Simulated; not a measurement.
# Timings for WSCl3F: r²SCAN0 and PBE0

WSCl3F has 6 atoms, and is taken here with a charge of −1 and with spin multiplicity 2. A run at the PBE0/def2-SVPD level (166 basis functions) took 8.4 s, on 2 threads of an Arm Neoverse V2. Every run below took under five minutes.

Neighbour distances: W–Cl 2.29 Å, W–S 2.09 Å, W–F 1.87 Å. Single point, computed with an electronic-structure code. Settings: def2-SVPD (166 functions); unrestricted; no search from other starts; core potential. PBE0 took 8.4 s on 2 threads of an Arm Neoverse V2. Result: energy −1944.77177 hartree.

Another geometry was used too. Neighbour distances: W–Cl 2.21 to 2.28 Å, W–S 2.12 Å, W–F 1.84 Å. The geometry need not be a minimum. Single point with forces, run with an electronic-structure code. Settings: x2c-TZVPPall (296 functions); unrestricted. r²SCAN0 took 68 s on 4 threads of an Arm Neoverse V1. Result: energy −18029.81589 hartree.

The PBE0/def2-SVPD run was launched with `dft run input.yaml --threads 2 --pin off --max-ram 5220MiB --events-out events.jsonl --progress --plain --runs-dir runs`.

Each time is the wall time of a single run on a shared host, where other jobs can slow it. The times of the program are those of a development build of December 2026. Unless noted, its times include a search for a lower state from other starts. The results hold for the settings shown, and need not be converged.
